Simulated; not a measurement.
# Timings for Si2NH6OF3: PBE and B3LYP

Si2NH6OF3 has 13 atoms, and is taken here as neutral and with spin multiplicity 1. A geometry optimisation at the B3LYP-D4/def2-SVP level (136 basis functions) needed 61 s, on 4 threads of an Arm Neoverse V1. Every run below took under five minutes.

Neighbour distances at the start: Si–F 1.59 to 1.61 Å, Si–O 1.65 to 1.68 Å, Si–H 1.49 Å, N–H 1.02 to 1.04 Å. No bond of normal length joins Si2H3OF3 and NH3, which come within 2.22 Å. Geometry optimisation, computed with an electronic-structure code. Settings: def2-SVP (136 functions). B3LYP-D4 took 61 s on 4 threads of an Arm Neoverse V1. Result: energy −1011.92080 hartree, dipole 5.62 D.

Neighbour distances at the start: Si–F 1.60 to 1.61 Å, Si–O 1.66 to 1.70 Å, Si–H 1.50 to 1.51 Å, N–H 1.02 to 1.04 Å. No bond of normal length joins Si2H3OF3 and NH3, which come within 2.21 Å. Geometry optimisation, computed with an electronic-structure code. Settings: 6-31G* (125 functions). PBE-D4 took 13 s on 4 threads of an AMD EPYC 9R45 (Zen 5). Result: energy −1011.58822 hartree, dipole 2.64 D.

The B3LYP-D4/def2-SVP run was launched with `dft run input.yaml --threads 4 --pin off --max-ram 5120MiB --backend cpu --events-out ev --progress --plain --runs-dir out`.

Each time is the wall time of a single run on a host shared with other jobs, which makes it rough. The program was a development build of December 2026, and later builds may differ in speed. Unless noted, its times include a search for a lower state from other starts. The results hold for the settings shown, and need not be converged.
